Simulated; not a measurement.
# Timings for PbGe3Se4: PBE and r²SCAN

The system is a crystal of composition PbGe3Se4. A run at the r²SCAN level (8 atoms, 6×4×4 k mesh) took 39 s, on 2 threads of an Arm Neoverse V1. Every run below took under a minute.

Cell: 8 atoms, space group Pmmm, edges of 4.060, 5.804 and 8.191 Å, angles of 90°, 24.12 Å³ per atom. Single points with forces, stress and bands on a path, computed with an electronic-structure code. Settings: a 6×4×4 k mesh; no spin polarisation. Each one ran with 2 threads of an Arm Neoverse V1.
- PBE (plane waves to 420 eV with PAW): 21 s; no gap, pressure 1.2 GPa, largest force 0.024 eV/Å
- r²SCAN (plane waves to 500 eV with PAW): 39 s; gap 0.03 eV, pressure 0.0 GPa, largest force 0.002 eV/Å

No cost ratio is given, since the runs differ in settings.

Starting cell: 8 atoms, space group Pmmm, edges of 4.008, 5.737 and 8.103 Å, angles of 90°, 23.29 Å³ per atom. Relaxation of cell and atoms, run with an electronic-structure code. Settings: plane waves to 500 eV with PAW; a 6×4×4 k mesh; no spin polarisation. r²SCAN+rVV10 took 26 s on 4 threads of an AMD EPYC 9R45 (Zen 5). Result: relaxed volume 23.74 Å³/atom, no gap.

The r²SCAN run was launched with `dft run input.yaml --threads 2 --pin off --max-ram 3686MiB --backend cpu --events-out ev --progress --plain --runs-dir out`.

Times are wall-clock times, each measured once on a host shared with other jobs, which makes it rough. The times of the program are those of a development build of December 2026. Gaps are read on the k mesh, which can miss the band edges. Results belong to these settings; their convergence is not shown here.
